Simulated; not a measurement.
# What LDA and CCSD(T) cost for HfH4Se4

HfH4Se4 (SMILES [SeH][Hf]([SeH])([SeH])[SeH]) has 9 atoms, and is taken here as neutral and with spin multiplicity 1. A run at the CCSD(T)/def2-TZVPP level (304 basis functions) finished in 36 s, on one NVIDIA H100 GPU and 2 threads of an AMD EPYC 7R13 (Zen 3).

Neighbour distances: Hf–Se 2.55 Å, Se–H 1.48 Å. Single points, computed with an electronic-structure code. Settings: core potential. Each one ran with one NVIDIA H100 GPU and 2 threads of an AMD EPYC 7R13 (Zen 3).

| Method | Basis | Energy (hartree) | Correlation energy (hartree) | HOMO–LUMO gap (eV) | Wall time | Notes |
| --- | --- | --- | --- | --- | --- | --- |
| LDA | def2-TZVPP (304 functions) | −9643.02865 | – | 3.32 | 8.5 s |  |
| revPBE-D4 | def2-TZVPP (304 functions) | −9656.11854 | – | 3.40 | 12 s |  |
| B97M-V | def2-TZVPP (304 functions) | −9655.09785 | – | 3.89 | 11 s |  |
| r²SCAN-D4 | def2-TZVPP (304 functions) | −9656.82924 | – | 3.83 | 14 s | also forces |
| HSE06-D4 | def2-TZVPP (304 functions) | −9655.71454 | – | 4.49 | 12 s |  |
| PBE0-D4 | def2-TZVPP (304 functions) | −9655.70383 | – | 5.25 | 8.5 s |  |
| ωB97X-V | def2-TZVPP (304 functions) | −9655.92728 | – | 9.54 | 13 s |  |
| PBE-QIDH | def2-TZVPP (304 functions) | −9654.35042 | – | – | 11 s | 36 frozen orbitals |
| MP2 | def2-QZVPP (557 functions) | −9652.27283 | −2.69399 | – | 13 s | 36 frozen orbitals |
| RPA@PBE | def2-TZVPP (304 functions) | −9651.44050 | −2.15345 | – | 4.8 s | 36 frozen orbitals |
| CCSD(T) | def2-TZVPP (304 functions) | −9650.89672 | −1.50738 | – | 36 s | 36 frozen orbitals |

No ratio to LDA/def2-TZVPP is drawn for the higher levels, because of different settings or a GPU on a shared host.

The CCSD(T)/def2-TZVPP run was launched with `dft run in.yaml --threads 2 --pin off --events-out ev --progress --plain --max-ram 32768MiB --backend cuda --devices 0, --max-vram 18GiB`.

Times are wall-clock times, each measured once on a shared host, where other jobs can slow it. Other jobs may have used the GPU too. The program was a development build of December 2026, and later builds may differ in speed. Unless noted, its times include a search for a lower state from other starts. The results hold for the settings shown, and need not be converged.
